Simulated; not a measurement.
How long does r²SCAN take for Zn2BF?

The system is a crystal of composition Zn2BF. A run at the r²SCAN level (4 atoms, 10×10×8 k mesh) needed 17 s, on 1 thread of an Intel Xeon 6975P-C (Granite Rapids).

Cell: 4 atoms, space group P4mm, edges of 4.061, 4.061 and 4.734 Å, angles of 90°, 19.52 Å³ per atom. Single points with forces and stress, computed with an electronic-structure code. Settings: a 10×10×8 k mesh; no spin polarisation. Hardware for each run: 1 thread of an Intel Xeon 6975P-C (Granite Rapids).

Method  Basis        Gap (eV)  Pressure (GPa)  Largest force (eV/Å)  Wall time  Notes
PBE     PAW, 420 eV  none      0.0             0.000                 64 s       also bands on a path, DOS, Bader charges, populations and fields on a grid
r²SCAN  PAW, 500 eV  none      −1.8            0.160                 17 s

No cost ratio is given, since the runs differ in settings.

The r²SCAN run was launched with:
    dft run input.yaml --threads 1 --pin off --max-ram 2560MiB --backend cpu --events-out ev --progress --plain --runs-dir out

Each time is the wall time of a single run on a host shared with other jobs, which makes it rough. The times of the program are those of a development build of December 2026. Results belong to these settings; their convergence is not shown here.
